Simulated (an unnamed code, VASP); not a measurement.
# What PBE and HSE06 cost for K3NiO2

The system is a crystal of composition K3NiO2. A run at the HSE06 level (12 atoms, 3×3×2 k mesh) took 94 min in VASP, on one NVIDIA H100 GPU and 1 MPI rank on an AMD EPYC 7R13 (Zen 3).

Cell: 12 atoms, space group P4_2/mnm, edges of 6.113, 6.113 and 7.041 Å, angles of 90°, 21.93 Å³ per atom. Single point with forces, stress, populations and field gradients, computed with VASP 6.6.1. Settings: plane waves to 520 eV with PAW (K_sv, Ni, O); a 3×3×2 k mesh; spin-polarised. HSE06 (PRECFOCK = Fast) took 94 min on one NVIDIA H100 GPU and 1 MPI rank on an AMD EPYC 7R13 (Zen 3). Result: gap 2.54 eV, pressure −1.0 GPa, largest force 0.419 eV/Å, net moment 2.00 μB.

The time of HSE06 includes a first step with PBE, which took 2.3 min.

Starting cell: 12 atoms, space group P4_2/mnm, edges of 6.097, 6.097 and 7.113 Å, angles of 90°, 22.04 Å³ per atom. Relaxation of cell and atoms, run with the unnamed code. Further output: populations. Settings: plane waves to 420 eV with PAW; a 6×6×6 k mesh; spin-polarised; PBE. Result: relaxed volume 22.06 Å³/atom, no gap, net moment 2.00 μB.

Each step of the HSE06 run was launched with `mpirun -np 1 vasp_std > vasp.out`.

Times are wall-clock times, each measured once on a host shared with other jobs, which makes it rough. Other jobs may have used the GPU too. Gaps are read on the k mesh, which can miss the band edges. The results hold for the settings shown, and need not be converged.
